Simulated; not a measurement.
# How long does CCSD(T) take for C2H3AlP?

C2H3AlP (SMILES [CH2]1[CH]2[P-][Al]12) has 7 atoms, and is taken here with a charge of −1 and with spin multiplicity 1. A run at the CCSD(T)/def2-SVPD level (112 basis functions) took 14 s, on 2 threads of an Intel Xeon at 2.5 GHz (Skylake/Cascade Lake). Every run below took under a minute.

Neighbour distances include: Al–P 2.33 Å, C–P 1.79 Å, Al–C 2.30 to 2.34 Å, C–C 1.41 Å. Single points, computed with an electronic-structure code. Hardware for each run: 2 threads of an Intel Xeon at 2.5 GHz (Skylake/Cascade Lake).
- MP2 (def2-TZVPPD, 221 functions; 12 frozen orbitals): 15 s; energy −660.71663 hartree, correlation energy −0.57107 hartree
- CCSD(T) (def2-SVPD, 112 functions; 12 frozen orbitals): 14 s; energy −660.40943 hartree, correlation energy −0.54679 hartree

No ratio is drawn from the two times, since the runs differ in settings.

The CCSD(T)/def2-SVPD run was launched with `dft run input.yaml --threads 2 --pin off --max-ram 4350MiB --events-out events.jsonl --progress --plain --runs-dir runs`.

Times are wall-clock times, each measured once on a shared host, where other jobs can slow it. The program was a development build of December 2026, and later builds may differ in speed. Unless noted, its times include a search for a lower state from other starts. Results belong to these settings; their convergence is not shown here.
